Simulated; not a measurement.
# Timings for CH6BCl: PBE, CCSD(T) and more

CH6BCl has 9 atoms, and is taken here as neutral and with spin multiplicity 1. A run at the CCSD(T)/def2-TZVPP level (188 basis functions) finished in 37 s, on 2 threads of an Arm Neoverse V1. Every run below took under a minute.

Neighbour distances: B–C 1.56 Å, Cl–H 1.28 Å, C–H 1.09 to 1.10 Å, B–H 1.20 Å. No bond of normal length joins CH5B and HCl, which come within 2.68 Å. Single points, computed with an electronic-structure code. Each one ran with 2 threads of an Arm Neoverse V1.

| Method | Basis | Energy (hartree) | Correlation energy (hartree) | HOMO–LUMO gap (eV) | Wall time | Notes |
| --- | --- | --- | --- | --- | --- | --- |
| LDA | def2-TZVPP (188 functions) | −524.57593 | – | – | 1.1 s |  |
| PBE-D4 | def2-TZVPP (188 functions) | −526.48297 | – | – | 1.8 s |  |
| B97M-V | def2-TZVPP (188 functions) | −526.67421 | – | – | 8.0 s |  |
| r²SCAN-D4 | def2-TZVPP (188 functions) | −526.70320 | – | – | 3.7 s |  |
| B3LYP-D4 | def2-TZVPP (188 functions) | −526.81961 | – | – | 2.4 s |  |
| PBE0-D4 | def2-TZVPP (188 functions) | −526.53994 | – | 8.23 | 2.4 s |  |
| ωB97M-V | def2-TZVPP (188 functions) | −526.70436 | – | – | 8.0 s |  |
| B2PLYP | def2-TZVPP (188 functions) | −526.57984 | – | – | 4.2 s | 7 frozen orbitals |
| MP2 | def2-QZVPP (364 functions) | −526.11655 | −0.53776 | – | 15 s | 7 frozen orbitals |
| RPA@PBE | def2-TZVPP (188 functions) | −526.41862 | −0.88670 | – | 3.9 s | 7 frozen orbitals |
| CCSD(T) | def2-TZVPP (188 functions) | −526.13237 | −0.56986 | – | 37 s | 7 frozen orbitals |

On like hardware and at like settings, B2PLYP/def2-TZVPP took about 2.3 times as long as PBE-D4/def2-TZVPP, RPA@PBE/def2-TZVPP about 2.1 times and CCSD(T)/def2-TZVPP about 21 times. No ratio to PBE-D4/def2-TZVPP is drawn for MP2/def2-QZVPP, since the runs differ in settings.

The CCSD(T)/def2-TZVPP run was launched with `dft run in.yaml --threads 2 --pin off --events-out ev --progress --plain --max-ram 4352MiB`.

Times are wall-clock times, each measured once on a host shared with other jobs, which makes it rough. The program was a development build of December 2026, and later builds may differ in speed. Unless noted, its times include a search for a lower state from other starts. The results hold for the settings shown, and need not be converged.
